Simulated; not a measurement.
C5H8ClNSi: results and run times by method

C5H8ClNSi (SMILES ClC[SiH2]n1cccc1) has 16 atoms, and is taken here as neutral and with spin multiplicity 1. A run at the CCSD(T)/def2-SVP level (160 basis functions) finished in 49 s, on 4 threads of an Arm Neoverse V1. Every run below took under a minute.

Neighbour distances include: C–Cl 1.81 Å, Si–N 1.77 Å, Si–C 1.89 Å, C–N 1.39 Å. Single points, run with an electronic-structure code. Each run used 4 threads of an Arm Neoverse V1.

Method   Basis                       Energy (hartree)  Correlation energy (hartree)  Wall time  Notes
MP2      def2-TZVPP (382 functions)  −998.32959        −1.32447                      14 s       16 frozen orbitals
CCSD(T)  def2-SVP (160 functions)    −997.63621        −1.16894                      49 s       16 frozen orbitals

No cost ratio is given, since the runs differ in settings.

Another geometry was used too. Neighbour distances include: C–Cl 1.79 Å, Si–N 1.74 Å, Si–C 1.91 Å, C–N 1.37 Å. Single point, run with an electronic-structure code. Settings: def2-SVP (160 functions); no search from other starts. r²SCAN-D4 took 2.8 s on 4 threads of an Arm Neoverse V1. Result: energy −999.18021 hartree.

The CCSD(T)/def2-SVP run was launched with:
    dft run input.yaml --threads 4 --pin off --max-ram 7830MiB --events-out events.jsonl --progress --plain --runs-dir runs

Each time is the wall time of a single run on a host shared with other jobs, which makes it rough. The program was a development build of December 2026, and later builds may differ in speed. Unless noted, its times include a search for a lower state from other starts. The results hold for the settings shown, and need not be converged.
